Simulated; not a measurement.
CH4Na: results and run times by method

CH4Na has 6 atoms, and is taken here with a charge of +1 and with spin multiplicity 1. A run at the CCSD(T)/def2-TZVPPD level (140 basis functions) finished in 3.3 s, on 2 threads of an AMD EPYC 9R45 (Zen 5). Every run below took under ten seconds.

Neighbour distances: Na–C 2.45 Å, Na–H 2.38 Å, C–H 1.09 Å. Single points, computed with an electronic-structure code. Settings: def2-TZVPPD (140 functions). Each one ran with 2 threads of an AMD EPYC 9R45 (Zen 5).

Method     Energy (hartree)  Correlation energy (hartree)  HOMO–LUMO gap (eV)  Wall time  Notes
PBE-D4     −202.44229        –                             –                   0.60 s
r²SCAN-D4  −202.56888        –                             –                   1.0 s
B3LYP-D4   −202.64525        –                             –                   0.80 s
PBE0-D4    −202.46985        –                             10.37               0.65 s
ωB97M-V    −202.57330        –                             –                   2.2 s
CCSD(T)    −202.28747        −0.39471                      –                   3.3 s      2 frozen orbitals

At the same numerical settings on the same kind of machine, ωB97M-V took about 2.2 times as long as r²SCAN-D4, and CCSD(T) about 3.3 times. No ratio to r²SCAN-D4 is drawn for B3LYP-D4 or PBE0-D4, because of a very short run.

The CCSD(T) run was launched with:
    dft run in.yaml --threads 2 --pin off --events-out ev --progress --plain --max-ram 5222MiB

Times are wall-clock times, each measured once on a shared host, where other jobs can slow it. The program was a development build of December 2026, and later builds may differ in speed. Unless noted, its times include a search for a lower state from other starts. The results hold for the settings shown, and need not be converged.
